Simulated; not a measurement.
What r²SCAN and PBE0 cost for GePNH6O

GePNH6O (SMILES [NH2][GeH2][O]P) has 10 atoms, and is taken here as neutral and with spin multiplicity 3, which need not be its ground state. A run at the PBE0/def2-TZVPD level (228 basis functions) took 18 s, on 2 threads of an Arm Neoverse V1.

Neighbour distances include: Ge–O 1.84 Å, Ge–N 1.83 Å, P–O 1.66 Å, Ge–H 1.53 Å. Single point, run with an electronic-structure code. Settings: def2-TZVPD (228 functions); unrestricted. PBE0 took 18 s on 2 threads of an Arm Neoverse V1. Result: energy −2551.34580 hartree.

Another geometry was used too. Neighbour distances include: Ge–O 1.79 Å, Ge–N 1.79 Å, P–O 1.63 Å, Ge–H 1.50 Å. Single point, computed with an electronic-structure code. Settings: def2-SVP (108 functions); unrestricted; no search from other starts. r²SCAN-D4 took 4.8 s on 2 threads of an Arm Neoverse V1. Result: energy −2551.21780 hartree.

The PBE0/def2-TZVPD run was launched with:
    dft run input.yaml --threads 2 --pin off --max-ram 4350MiB --events-out events.jsonl --progress --plain --runs-dir runs

Each time is the wall time of a single run on a shared host, where other jobs can slow it. The times of the program are those of a development build of December 2026. Unless noted, its times include a search for a lower state from other starts. The results hold for the settings shown, and need not be converged.
